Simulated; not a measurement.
What LDA and B97 cost for C2H6AlNO

C2H6AlNO has 11 atoms, and is taken here with a charge of +1 and with spin multiplicity 2. A run at the B97/def2-TZVP level (197 basis functions) needed 40 s, on 4 threads of an Intel Xeon Platinum 8488C (Sapphire Rapids). Every run below took under a minute.

Neighbour distances include: Al–N 1.76 Å, Al–C 2.00 to 2.39 Å, C–O 1.43 Å, C–N 1.47 Å. Single point with forces, run with an electronic-structure code. Settings: def2-TZVP (197 functions); unrestricted. B97 took 40 s on 4 threads of an Intel Xeon Platinum 8488C (Sapphire Rapids). Result: energy −451.89048 hartree.

Another geometry was used too. Neighbour distances include: Al–N 1.77 Å, Al–C 2.00 to 2.40 Å, C–O 1.44 Å, C–N 1.44 Å. The geometry need not be a minimum. Single point, run with an electronic-structure code. Settings: 6-31G (61 functions); unrestricted. LDA took 0.65 s on 4 threads of an Intel Xeon Platinum 8488C (Sapphire Rapids). Result: energy −449.01858 hartree.

The B97/def2-TZVP run was launched with:
    dft run in.yaml --threads 4 --pin off --events-out ev --progress --plain --max-ram 10444MiB

Each time is the wall time of a single run on a host shared with other jobs, which makes it rough. The program was a development build of December 2026, and later builds may differ in speed. Unless noted, its times include a search for a lower state from other starts. The results hold for the settings shown, and need not be converged.
